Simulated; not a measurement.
# Timings for In26SnP27: PBE and r²SCAN

The system is a supercell of composition In26SnP27 with a charge of −1 per cell. A run at the r²SCAN level (54 atoms, 2×2×2 k mesh) took 77 s, on 4 threads of an Intel Xeon Platinum 8488C (Sapphire Rapids). Every run below took under five minutes.

Starting cell: 54 atoms, edges of 12.433 Å, angles of 60°, 25.17 Å³ per atom. Relaxation of the atoms, computed with an electronic-structure code. Further output: populations and field gradients. Settings: plane waves to 420 eV with PAW; a 2×2×2 k mesh; no spin polarisation. PBE took 63 s on 4 threads of an Intel Xeon Platinum 8488C (Sapphire Rapids). Result: no gap.

Cell: 54 atoms, edges of 12.433 Å, angles of 60°, 25.17 Å³ per atom. Its atoms' positions may differ from those above. Single point with forces, stress, populations and field gradients, computed with an electronic-structure code. Settings: plane waves to 500 eV with PAW; a 2×2×2 k mesh; no spin polarisation. r²SCAN took 77 s on 4 threads of an Intel Xeon Platinum 8488C (Sapphire Rapids). Result: no gap, largest force 0.070 eV/Å.

The r²SCAN run was launched with `dft run input.yaml --threads 4 --pin off --max-ram 8192MiB --backend cpu --events-out ev --progress --plain --runs-dir out`.

Times are wall-clock times, each measured once on a host shared with other jobs, which makes it rough. The times of the program are those of a development build of December 2026. Results belong to these settings; their convergence is not shown here.
